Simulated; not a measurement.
# How long does r²SCAN take for C4H4N2O?

C4H4N2O (SMILES N=c1ccocn1) has 11 atoms, and is taken here as neutral and with spin multiplicity 1. A run at the r²SCAN-D4/def2-SVP level (118 basis functions) finished in 0.98 s, on 2 threads of an AMD EPYC 9R45 (Zen 5).

Neighbour distances include: C–O 1.34 to 1.36 Å, C–N 1.26 to 1.41 Å, C–C 1.33 to 1.46 Å, N–H 1.02 Å. Single points, computed with an electronic-structure code. Hardware for each run: 2 threads of an AMD EPYC 9R45 (Zen 5).

| Method | Basis | Energy (hartree) | Wall time | Notes |
| --- | --- | --- | --- | --- |
| r²SCAN-D4 | def2-SVP (118 functions) | −339.08222 | 0.98 s | no search from other starts |
| HF | STO-3G (39 functions) | −333.18893 | 0.14 s |  |

No ratio is drawn from the two times, since the runs differ in settings.

The r²SCAN-D4/def2-SVP run was launched with `dft run input.yaml --threads 2 --pin off --max-ram 4350MiB --events-out events.jsonl --progress --plain --runs-dir runs`.

Each time is the wall time of a single run on a host shared with other jobs, which makes it rough. The times of the program are those of a development build of December 2026. Unless noted, its times include a search for a lower state from other starts. The results hold for the settings shown, and need not be converged.
